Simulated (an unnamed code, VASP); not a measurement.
# The cost of calculations on YSi23O47

The system is a supercell of composition YSi23O47 with a charge of +1 per cell. A run at the HSE06 level (71 atoms, 1×1×1 k mesh) took 43 s in the unnamed code, on 8 threads of an Intel Xeon Platinum 8488C (Sapphire Rapids).

Cell: 71 atoms, edges of 10.042, 10.042 and 11.019 Å, angles of 90°, 90° and 120°, 13.55 Å³ per atom. Single points with forces, run with the unnamed code. Settings: no spin polarisation.

| Method | Basis | k mesh | Gap (eV) | Largest force (eV/Å) | Wall time | Hardware |
| --- | --- | --- | --- | --- | --- | --- |
| PBE | PAW (an earlier set), 420 eV | 1×1×1 shifted | 4.95 | 0.034 | 7.3 s | 8 threads, Intel Xeon Platinum 8488C (Sapphire Rapids) |
| r²SCAN | PAW (an earlier set), 500 eV | 1×1×1 | 5.04 | 0.513 | 8.0 s | 8 threads, Intel Xeon Platinum 8488C (Sapphire Rapids) |
| HSE06 | PAW (an earlier set), 420 eV | 1×1×1 | 6.15 | 0.548 | 43 s | 8 threads, Intel Xeon Platinum 8488C (Sapphire Rapids) |
| HSE06 | PAW (an earlier set), 420 eV | 1×1×1 | 6.15 | 0.548 | 28 s | 1 × NVIDIA H100 + 4 threads, AMD EPYC 7R13 (Zen 3) |

No ratio to PBE is drawn for r²SCAN, HSE06 (CPU) or HSE06 (GPU), since the runs differ in hardware or settings. A busy host probably lengthened the run of HSE06 (GPU).

The cell is the same as above. Single points with forces and stress, computed with VASP 6.6.1. Settings: a 1×1×1 k mesh; no spin polarisation.

| Method | Basis | Largest force (eV/Å) | Hardware | Notes |
| --- | --- | --- | --- | --- |
| PBE | PAW (O, Si, Y_sv), 520 eV | 0.079 | 1 MPI rank, AMD EPYC (Zen 5) |  |
| r²SCAN | PAW (O, Si, Y_sv), 580 eV | 0.452 | 1 MPI rank, Intel Xeon | also fields on a grid |
| HSE06 | PAW (O, Si, Y_sv), 520 eV | 0.510 | 1 × NVIDIA H100 + 4 MPI ranks, AMD EPYC 7R13 (Zen 3) | PRECFOCK = Fast |

The HSE06 (unnamed code, CPU) run was launched with `dft run input.yaml --threads 8 --pin off --max-ram 19783MiB --backend cpu --events-out ev --progress --plain --runs-dir out`.

Each time is the wall time of a single run on a host shared with other jobs, which makes it rough. Other jobs may have used the GPU too. The unnamed code was a development build of December 2026, and later builds may differ in speed. Gaps lie between the cell's highest filled and lowest empty level on the k mesh. The 1×1×1 mesh is coarse, and a denser one would cost more. Results belong to these settings; their convergence is not shown here.
